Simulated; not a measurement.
# Timings for C9H24OSiSn: PBE, PBE0 and more

C9H24OSiSn has 36 atoms, and is taken here as neutral and with spin multiplicity 3, which need not be its ground state. A run at the PBE0-D4/def2-SVP level (304 basis functions) took 58 s, on 4 threads of an Arm Neoverse V1.

Neighbour distances include: Sn–O 2.03 Å, Sn–C 2.18 to 2.19 Å, Si–O 1.67 Å, Si–C 1.89 to 1.90 Å. Single points, computed with an electronic-structure code. Settings: def2-SVP (304 functions); unrestricted; no search from other starts; core potential. Each run used 4 threads of an Arm Neoverse V1.

| Method | Energy (hartree) | Wall time | Notes |
| --- | --- | --- | --- |
| PBE-D4 | −935.18752 | 51 s | started from an earlier run |
| r²SCAN-D4 | −935.69784 | 1.7 min | started from an earlier run |
| PBE0-D4 | −935.28441 | 58 s |  |

No ratio to PBE-D4 is drawn for r²SCAN-D4 or PBE0-D4, because of different settings or a start from an earlier run.

The PBE0-D4 run was launched with `dft run in.yaml --threads 4 --pin off --events-out ev --progress --plain --max-ram 6963MiB`.

Each time is the wall time of a single run on a shared host, where other jobs can slow it. The times of the program are those of a development build of December 2026. Results belong to these settings; their convergence is not shown here.
